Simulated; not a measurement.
# How long does CCSD(T) take for MoH?

MoH has 2 atoms, and is taken here with a charge of +1 and with spin multiplicity 1. A run at the CCSD(T)/def2-QZVPP level (111 basis functions) finished in 13 s, on one NVIDIA H100 GPU and 2 threads of an AMD EPYC 7R13 (Zen 3). Every run below took under five minutes.

Neighbour distances: Mo–H 1.66 Å. Single points, computed with an electronic-structure code. Settings: core potential.

| Method | Basis | Energy (hartree) | Correlation energy (hartree) | Wall time | Hardware | Notes |
| --- | --- | --- | --- | --- | --- | --- |
| PBE | def2-SVP (36 functions) | −68.34798 | – | 15 s | 1 thread, Arm Neoverse V1 | unrestricted |
| r²SCAN | def2-SVP (36 functions) | −68.36793 | – | 32 s | 1 thread, Arm Neoverse V1 | unrestricted |
| HF | def2-SVP (36 functions) | −67.76178 | – | 1.3 s | 1 thread, Arm Neoverse V1 | unrestricted |
| B3LYP | def2-SVP (36 functions) | −68.36692 | – | 18 s | 1 thread, Arm Neoverse V1 | unrestricted |
| PBE0 | def2-SVP (36 functions) | −68.32834 | – | 13 s | 1 thread, Arm Neoverse V1 | unrestricted |
| ωB97M-V | def2-SVP (36 functions) | −68.24083 | – | 44 s | 1 thread, Arm Neoverse V1 | unrestricted |
| PBE-QIDH | def2-SVP (36 functions) | −68.15325 | – | 12 s | 1 thread, Arm Neoverse V1 | 4 frozen orbitals; unrestricted |
| MP2 | def2-TZVP (46 functions) | −67.81489 | −0.09204 | 1.1 s | 1 thread, Arm Neoverse V1 | 4 frozen orbitals |
| RPA@PBE | def2-SVP (36 functions) | −67.91765 | −0.17361 | 22 s | 1 thread, Arm Neoverse V1 | 4 frozen orbitals; unrestricted |
| CCSD(T) | def2-SVP (36 functions) | −67.80739 | −0.10540 | 3.2 s | 1 thread, Arm Neoverse V1 | 4 frozen orbitals |
| CCSD(T) | def2-QZVPP (111 functions) | −67.87310 | −0.14615 | 13 s | 1 × NVIDIA H100 + 2 threads, AMD EPYC 7R13 (Zen 3) | 4 frozen orbitals |
| CCSDT(Q) | def2-SVP (36 functions) | −67.80963 | −0.10764 | 8.0 s | 1 thread, Arm Neoverse V1 | 4 frozen orbitals |
| CCSDTQ | def2-SVP (36 functions) | −67.81021 | −0.10822 | 2.3 min | 1 thread, Arm Neoverse V1 | 4 frozen orbitals |

With matching settings and hardware, CCSDTQ/def2-SVP took about 43 times as long as CCSD(T)/def2-SVP. ⟨S²⟩ of the unrestricted determinant reaches 2.00, against 0.00 for a pure spin state. CCSDTQ/def2-SVP lies 2.82 millihartree below CCSD(T)/def2-SVP. The T1 diagnostic reaches 0.047, so coupled cluster is less dependable here than usual.

The CCSD(T)/def2-QZVPP run was launched with `dft run in.yaml --threads 2 --pin off --events-out ev --progress --plain --max-ram 24576MiB --backend cuda --devices 0, --max-vram 18GiB`.

Each time is the wall time of a single run on a shared host, where other jobs can slow it. Other jobs may have used the GPU too. The times of the program are those of a development build of December 2026. Unless noted, its times include a search for a lower state from other starts. Results belong to these settings; their convergence is not shown here.
